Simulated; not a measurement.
# Timings for Cs8Pb8I9Br15: PBEsol and HSE06

The system is a periodic cell of composition Cs8Pb8I9Br15. A run at the HSE06 level (40 atoms, 1×1×1 shifted k mesh) needed 32 s, on one NVIDIA GB300 GPU and 8 threads of an Arm Neoverse V2. Every run below took under a minute.

Cell: 40 atoms, space group P1, edges of 11.873 Å, angles of 90°, 41.85 Å³ per atom. Single point with forces, populations and analysis of states, computed with an electronic-structure code. Settings: plane waves to 420 eV with PAW; a 1×1×1 shifted k mesh; no spin polarisation; symmetry off. HSE06 took 32 s on one NVIDIA GB300 GPU and 8 threads of an Arm Neoverse V2. Result: gap 3.45 eV, largest force 0.070 eV/Å.

Starting cell: 40 atoms, space group P1, edges of 12.047 Å, angles of 90°, 43.71 Å³ per atom. Relaxation of the atoms and part of the cell, computed with an electronic-structure code. Further output: populations. Settings: plane waves to 420 eV with PAW; a 1×1×1 shifted k mesh; no spin polarisation; symmetry off. PBEsol took 34 s on one NVIDIA GB300 GPU and 8 threads of an Arm Neoverse V2. Result: relaxed volume 41.85 Å³/atom, gap 2.64 eV.

The HSE06 run was launched with `dft run in.yaml --threads 8 --pin off --max-ram 118750MiB --runs-dir r --events-out ev --progress --plain --backend cuda --devices 0,`.

Each time is the wall time of a single run on a shared host, where other jobs can slow it. Other jobs may have used the GPU too. The program was a development build of December 2026, and later builds may differ in speed. Gaps are read on the k mesh, which can miss the band edges. Results belong to these settings; their convergence is not shown here.
